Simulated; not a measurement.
# MoH4O5: results and run times by method

MoH4O5 has 10 atoms, and is taken here with a charge of +1 and with spin multiplicity 2. A run at the CCSD(T)/def2-SVP level (121 basis functions) took 2.2 min, on 4 threads of an Arm Neoverse V2, building on an earlier run. Every run below took under five minutes.

Neighbour distances: Mo–O 1.68 to 2.32 Å, O–O 1.46 Å, Mo–H 1.71 Å, O–H 0.97 to 0.99 Å. Single points, run with an electronic-structure code. Settings: unrestricted; no search from other starts; core potential. Hardware for each run: 4 threads of an Arm Neoverse V2.
- PBE-D4 (def2-TZVP, 219 functions; started from an earlier run): 4.2 s; energy −446.24817 hartree
- PBE0-D4 (def2-TZVP, 219 functions): 15 s; energy −446.12705 hartree
- B2PLYP (def2-TZVP, 219 functions; 5 frozen orbitals; started from an earlier run): 15 s; energy −446.18925 hartree
- CCSD(T) (def2-SVP, 121 functions; 5 frozen orbitals; started from an earlier run): 2.2 min; energy −444.79331 hartree, correlation energy −1.41839 hartree

No ratio to PBE-D4/def2-TZVP is drawn for PBE0-D4/def2-TZVP, B2PLYP/def2-TZVP or CCSD(T)/def2-SVP, because of different settings or a start from an earlier run. ⟨S²⟩ of the unrestricted determinant reaches 1.38, against 0.75 for a pure spin state. The T1 diagnostic reaches 0.061, so coupled cluster is less dependable here than usual.

The CCSD(T)/def2-SVP run was launched with `dft run in.yaml --threads 4 --pin off --events-out ev --progress --plain --max-ram 8704MiB`.

Times are wall-clock times, each measured once on a host shared with other jobs, which makes it rough. The program was a development build of December 2026, and later builds may differ in speed. The results hold for the settings shown, and need not be converged.
